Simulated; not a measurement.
How long does CCSD(T) take for C4H9F2N?

C4H9F2N (SMILES CNCC(C)(F)F) has 16 atoms, and is taken here as neutral and with spin multiplicity 1. A run at the CCSD(T)/def2-SVP level (143 basis functions) took 37 s, on 4 threads of an Arm Neoverse V1.

Neighbour distances include: C–F 1.37 to 1.38 Å, C–N 1.44 to 1.45 Å, C–C 1.50 to 1.52 Å, N–H 1.02 Å. Single points, run with an electronic-structure code. Each one ran with 4 threads of an Arm Neoverse V1.

Method   Basis                       Energy (hartree)  Correlation energy (hartree)  Wall time  Notes
MP2      def2-TZVPP (343 functions)  −411.60827        −1.39784                      8.4 s      7 frozen orbitals
CCSD(T)  def2-SVP (143 functions)    −410.92129        −1.19443                      37 s       7 frozen orbitals

No cost ratio is given, since the runs differ in settings.

Another geometry was used too. Neighbour distances include: C–F 1.37 Å, C–N 1.45 Å, C–C 1.51 to 1.53 Å, N–H 1.02 Å. Single point, computed with an electronic-structure code. Settings: def2-SVP (143 functions); no search from other starts. r²SCAN-D4 took 1.8 s on 4 threads of an Arm Neoverse V1. Result: energy −411.76006 hartree.

The CCSD(T)/def2-SVP run was launched with:
    dft run input.yaml --threads 4 --pin off --max-ram 7830MiB --events-out events.jsonl --progress --plain --runs-dir runs

Each time is the wall time of a single run on a shared host, where other jobs can slow it. The program was a development build of December 2026, and later builds may differ in speed. Unless noted, its times include a search for a lower state from other starts. The results hold for the settings shown, and need not be converged.
